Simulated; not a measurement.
# What PBE and PBE0 cost for Ga3Cl6

Ga3Cl6 has 9 atoms, and is taken here with a charge of +1 and with spin multiplicity 3, which need not be its ground state. A run at the PBE0-D4/def2-TZVP level (366 basis functions) finished in 55 s, on 4 threads of an Intel Xeon 6975P-C (Granite Rapids). Every run below took under a minute.

Neighbour distances: Ga–Ga 2.46 Å, Ga–Cl 2.10 to 2.42 Å. Single points, computed with an electronic-structure code. Settings: def2-TZVP (366 functions); unrestricted; no search from other starts. Each run used 4 threads of an Intel Xeon 6975P-C (Granite Rapids).

| Method | Energy (hartree) | Wall time | Notes |
| --- | --- | --- | --- |
| PBE-D4 | −8533.85697 | 22 s | started from an earlier run |
| r²SCAN-D4 | −8535.62685 | 51 s | started from an earlier run |
| PBE0-D4 | −8534.17458 | 55 s |  |

No ratio to PBE-D4 is drawn for r²SCAN-D4 or PBE0-D4, because of different settings or a start from an earlier run.

The PBE0-D4 run was launched with `dft run in.yaml --threads 4 --pin off --events-out ev --progress --plain --max-ram 6963MiB`.

Times are wall-clock times, each measured once on a host shared with other jobs, which makes it rough. The program was a development build of December 2026, and later builds may differ in speed. Results belong to these settings; their convergence is not shown here.
